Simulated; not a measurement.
The cost of calculations on TiH4O3ClF

TiH4O3ClF has 10 atoms, and is taken here as neutral and with spin multiplicity 1. A geometry optimisation at the BHLYP-D4/def2-SVP level (125 basis functions) finished in 37 s, on 4 threads of an Arm Neoverse V1. Every run below took under a minute.

Neighbour distances at the start: Ti–F 1.80 Å, Ti–O 1.75 to 1.76 Å, Cl–H 1.33 Å, O–H 0.95 Å. No bond of normal length joins TiH3O3F and HCl, which come within 2.12 Å. Geometry optimisation, computed with an electronic-structure code. Settings: def2-SVP (125 functions). BHLYP-D4 took 37 s on 4 threads of an Arm Neoverse V1. Result: energy −1637.12677 hartree, dipole 5.58 D.

Neighbour distances at the start: Ti–F 1.80 Å, Ti–O 1.74 to 1.75 Å, Cl–H 1.32 Å, O–H 0.94 Å. No bond of normal length joins TiH3O3F and HCl, which come within 2.12 Å. Geometry optimisation, run with an electronic-structure code. Settings: def2-SVP (125 functions). HF took 55 s on 2 threads of an Intel Xeon 6975P-C (Granite Rapids). Result: energy −1633.96710 hartree, dipole 5.82 D.

The BHLYP-D4 run was launched with:
    dft run input.yaml --threads 4 --pin off --max-ram 5120MiB --backend cpu --events-out ev --progress --plain --runs-dir out

Times are wall-clock times, each measured once on a shared host, where other jobs can slow it. The program was a development build of December 2026, and later builds may differ in speed. Unless noted, its times include a search for a lower state from other starts. The results hold for the settings shown, and need not be converged.
